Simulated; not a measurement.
# Timings for YN2: PBE, RPA@PBE and more

YN2 has 3 atoms, and is taken here with a charge of +1 and with spin multiplicity 5, which need not be its ground state. A run at the RPA@PBE/def2-SVP level (59 basis functions) needed 39 s, on 1 thread of an AMD EPYC 7R13 (Zen 3).

Neighbour distances: Y–N 1.96 Å. Single points, run with an electronic-structure code. Settings: def2-SVP (59 functions); unrestricted; core potential. Each one ran with 1 thread of an AMD EPYC 7R13 (Zen 3).

| Method | Energy (hartree) | Correlation energy (hartree) | Wall time | Notes |
| --- | --- | --- | --- | --- |
| PBE | −147.10689 | – | 24 s |  |
| r²SCAN | −147.18642 | – | 90 s | also forces |
| HF | −146.30317 | – | 4.9 s |  |
| B3LYP | −147.23113 | – | 22 s |  |
| CAM-B3LYP | −147.13276 | – | 23 s |  |
| ωB97M-V | −147.11053 | – | 56 s | also forces |
| B2PLYP | −146.97679 | – | 46 s | 6 frozen orbitals |
| RPA@PBE | −146.72719 | −0.54281 | 39 s | 6 frozen orbitals |

No ratio to PBE is drawn for the higher levels, because of different settings or searches for a lower state.

The RPA@PBE run was launched with `dft run in.yaml --threads 1 --pin off --events-out ev --progress --plain --max-ram 4096MiB --backend cpu`.

Times are wall-clock times, each measured once on a host shared with other jobs, which makes it rough. The program was a development build of December 2026, and later builds may differ in speed. Unless noted, its times include a search for a lower state from other starts. Results belong to these settings; their convergence is not shown here.
